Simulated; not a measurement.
# K5BrCl4 at 2 levels of theory: results, times and hardware

The system is a crystal of composition K5BrCl4. A relaxation of cell and atoms at the r²SCAN+rVV10 level (10 atoms, 6×6×6 k mesh) needed 3.0 min, on 4 threads of an Intel Xeon Platinum 8259CL (Cascade Lake). Every run below took under five minutes.

Starting cell: 10 atoms, space group I-4m2, edges of 17.775 Å, angles of 163.9°, 163.9° and 22.8°, 43.16 Å³ per atom. Relaxation of cell and atoms, computed with an electronic-structure code. Settings: plane waves to 500 eV with PAW; a 6×6×6 k mesh; no spin polarisation. r²SCAN+rVV10 took 3.0 min on 4 threads of an Intel Xeon Platinum 8259CL (Cascade Lake). Result: relaxed volume 43.33 Å³/atom, gap 4.72 eV.

Starting cell: 10 atoms, space group I-4m2, edges of 16.388 Å, angles of 163.9°, 163.9° and 22.8°, 33.70 Å³ per atom. Relaxation of cell and atoms, run with an electronic-structure code. Settings: plane waves to 420 eV with PAW; a 6×6×6 k mesh; no spin polarisation. PBEsol took 67 s on 4 threads of an Intel Xeon Platinum 8259CL (Cascade Lake). Result: relaxed volume 43.16 Å³/atom, gap 4.36 eV.

The r²SCAN+rVV10 run was launched with `dft run input.yaml --threads 4 --pin off --max-ram 4608MiB --backend cpu --events-out ev --progress --plain --runs-dir out`.

Each time is the wall time of a single run on a shared host, where other jobs can slow it. The times of the program are those of a development build of December 2026. Gaps are read on the k mesh, which can miss the band edges. The results hold for the settings shown, and need not be converged.
